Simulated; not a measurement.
# The cost of calculations on ZnSiNH5S

ZnSiNH5S (SMILES S[SiH2][NH][ZnH]) has 9 atoms, and is taken here as neutral and with spin multiplicity 1. A run at the CCSD(T)/def2-SVP level (106 basis functions) took 11 s, on 2 threads of an Arm Neoverse V1. Every run below took under a minute.

Neighbour distances include: Zn–N 1.83 Å, Si–S 2.16 Å, Si–N 1.71 Å, Zn–H 1.53 Å. Single points, computed with an electronic-structure code. Each one ran with 2 threads of an Arm Neoverse V1.

| Method | Basis | Energy (hartree) | Correlation energy (hartree) | Wall time | Notes |
| --- | --- | --- | --- | --- | --- |
| MP2 | def2-TZVPP (249 functions) | −2523.09443 | −1.36189 | 6.9 s | 16 frozen orbitals |
| CCSD(T) | def2-SVP (106 functions) | −2521.99038 | −0.81602 | 11 s | 16 frozen orbitals |

No ratio is drawn from the two times, since the runs differ in settings.

The CCSD(T)/def2-SVP run was launched with `dft run input.yaml --threads 2 --pin off --max-ram 4350MiB --events-out events.jsonl --progress --plain --runs-dir runs`.

Times are wall-clock times, each measured once on a host shared with other jobs, which makes it rough. The times of the program are those of a development build of December 2026. Unless noted, its times include a search for a lower state from other starts. The results hold for the settings shown, and need not be converged.
